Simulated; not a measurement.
# How long does r²SCAN take for MgB2H8?

The system is a periodic cell of composition MgB2H8. A run at the r²SCAN level (44 atoms, 5×5×5 k mesh) took 98 s, on 1 thread of an Arm Neoverse V2. Every run below took under five minutes.

Cell: 44 atoms, space group I4_1/acd, edges of 8.253 Å, angles of 124.1°, 124.1° and 83°, 8.40 Å³ per atom. Single points with forces, stress, populations and field gradients, run with an electronic-structure code. Settings: a 5×5×5 k mesh; no spin polarisation. Each run used 1 thread of an Arm Neoverse V2.
- PBE (plane waves to 420 eV with PAW): 50 s; gap 6.14 eV, pressure −0.2 GPa, largest force 0.226 eV/Å
- r²SCAN (plane waves to 500 eV with PAW; also fields on a grid): 98 s; gap 6.72 eV, pressure −1.7 GPa, largest force 0.219 eV/Å

No cost ratio is given, since the runs differ in settings.

The r²SCAN run was launched with `dft run input.yaml --threads 1 --pin off --max-ram 2560MiB --backend cpu --events-out ev --progress --plain --runs-dir out`.

Each time is the wall time of a single run on a host shared with other jobs, which makes it rough. The times of the program are those of a development build of December 2026. Gaps are read on the k mesh, which can miss the band edges. Results belong to these settings; their convergence is not shown here.
